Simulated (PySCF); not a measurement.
# C6H5F3O: results and run times by method

C6H5F3O (SMILES CC#CCC(=O)C(F)(F)F) has 15 atoms, and is taken here as neutral and with spin multiplicity 1. A TDDFT calculation at the PBE0/def2-SVPD level (252 basis functions) took 58 s in PySCF, on 1 thread of an Arm Neoverse V1. Every run below took under a minute.

Neighbour distances: C–F 1.33 to 1.34 Å, C–O 1.19 Å, C–C 1.20 to 1.56 Å, C–H 1.09 to 1.10 Å. TDDFT calculations with polarisability, run with PySCF 2.14.0 (with in-house routines). Settings: def2-SVPD (252 functions); density fitting. Hardware for each run: 1 thread of an Arm Neoverse V1.
- HCTH407 (1 singlet and 5 triplets; continuum solvent, dimethylsulfoxide): 32 s; lowest singlet excitation 3.46 eV, HOMO–LUMO gap 3.35 eV
- PBE0 (6 singlets and 2 triplets; also fields on a grid): 58 s; lowest singlet excitation 4.11 eV, HOMO–LUMO gap 5.84 eV

No cost ratio is given, since the runs differ in settings.

Times are wall-clock times, each measured once on a host shared with other jobs, which makes it rough. Results belong to these settings; their convergence is not shown here.
